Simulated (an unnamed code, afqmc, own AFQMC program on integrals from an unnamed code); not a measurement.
# The cost of calculations on NaO

NaO has 2 atoms, and is taken here with a charge of +1 and with spin multiplicity 1. A run at the CCSDT/pcseg-2 level (49 basis functions) finished in 51 s in the unnamed code, on 1 thread of an Arm Neoverse V1.

Neighbour distances: Na–O 2.52 Å. The geometry need not be a minimum. Single points, computed with the unnamed code.

| Method | Basis | Energy (hartree) | Correlation energy (hartree) | Wall time | Hardware | Notes |
| --- | --- | --- | --- | --- | --- | --- |
| LDA | cc-pVDZ (32 functions) | −235.70543 | – | 2.3 s | 1 thread, Arm Neoverse V2 | unrestricted |
| PBE | cc-pVDZ (32 functions) | −236.93567 | – | 5.5 s | 1 thread, Arm Neoverse V2 | unrestricted |
| r²SCAN | cc-pVDZ (32 functions) | −237.07800 | – | 14 s | 1 thread, Arm Neoverse V2 | unrestricted |
| HF | cc-pVDZ (32 functions) | −236.43731 | – | 0.33 s | 1 thread, Arm Neoverse V2 | unrestricted |
| B3LYP | cc-pVDZ (32 functions) | −237.15053 | – | 2.4 s | 1 thread, Arm Neoverse V2 | unrestricted |
| PBE0 | cc-pVDZ (32 functions) | −236.96129 | – | 2.4 s | 1 thread, Arm Neoverse V2 | unrestricted |
| ωB97M-V | cc-pVDZ (32 functions) | −237.10172 | – | 12 s | 1 thread, Arm Neoverse V2 | unrestricted |
| B2PLYP | cc-pVDZ (32 functions) | −236.96656 | – | 3.9 s | 1 thread, Arm Neoverse V2 | 6 frozen orbitals; unrestricted |
| MP2 | pcseg-2 (49 functions) | −236.83248 | −0.13629 | 0.60 s | 1 thread, Arm Neoverse V1 | 6 frozen orbitals; unrestricted; no search from other starts; scalar-relativistic; also forces |
| RPA@PBE | cc-pVDZ (32 functions) | −236.63632 | −0.20582 | 8.0 s | 1 thread, Arm Neoverse V2 | 6 frozen orbitals; unrestricted |
| SC-NEVPT2(2,2) | cc-pVDZ (32 functions) | −236.50108 | – | 0.58 s | 1 thread, Arm Neoverse V1 | frozen core |
| CCSD(T) | cc-pVDZ (32 functions) | −236.50921 | −0.16146 | 0.51 s | 1 thread, Arm Neoverse V2 | 6 frozen orbitals |
| CCSD(T) | def2-QZVPP (115 functions) | −236.59807 | −0.22130 | 11 s | 1 thread, Arm Neoverse V2 | 6 frozen orbitals |
| full CI | cc-pVDZ (32 functions) | −236.51604 | – | 10 s | 1 thread, Arm Neoverse V2 | 6 frozen orbitals |

No ratio to PBE/cc-pVDZ is drawn for the higher levels, because of different hardware or settings or searches for a lower state. ⟨S²⟩ of the unrestricted determinant reaches 1.01, against 0.00 for a pure spin state.

The geometry is the same as above. Single point, run with afqmc (an in-house AFQMC program). Settings: cc-pVTZ (64 functions); 6 correlated electrons; integrals made beforehand. AFQMC/CISD (phaseless, with the CISD trial state; statistical error 0.86 millihartree) result: energy −236.58392 hartree.

Another geometry was used too. No bond of normal length joins O and Na, which come within 8.65 Å. The geometry need not be a minimum. Single points, run with the unnamed code. Settings: unrestricted. Each one ran with 1 thread of an Arm Neoverse V1.

| Method | Basis | Energy (hartree) | Correlation energy (hartree) | Wall time | Notes |
| --- | --- | --- | --- | --- | --- |
| PBE | cc-pVDZ (32 functions) | −236.91827 | – | 10 s |  |
| CCSDT | pcseg-2 (49 functions) | −236.55720 | −0.20696 | 51 s | 6 frozen orbitals; no search from other starts |

No ratio is drawn from the two times, since the runs differ in settings. ⟨S²⟩ of the unrestricted determinant reaches 1.00, against 0.00 for a pure spin state.

The CCSDT/pcseg-2 run was launched with `dft run in.yaml --threads 1 --pin off --events-out ev --progress --plain --max-ram 2393MiB`.

Each time is the wall time of a single run on a host shared with other jobs, which makes it rough. The unnamed code was a development build of December 2026, and later builds may differ in speed. Unless noted, its times include a search for a lower state from other starts. Results belong to these settings; their convergence is not shown here.
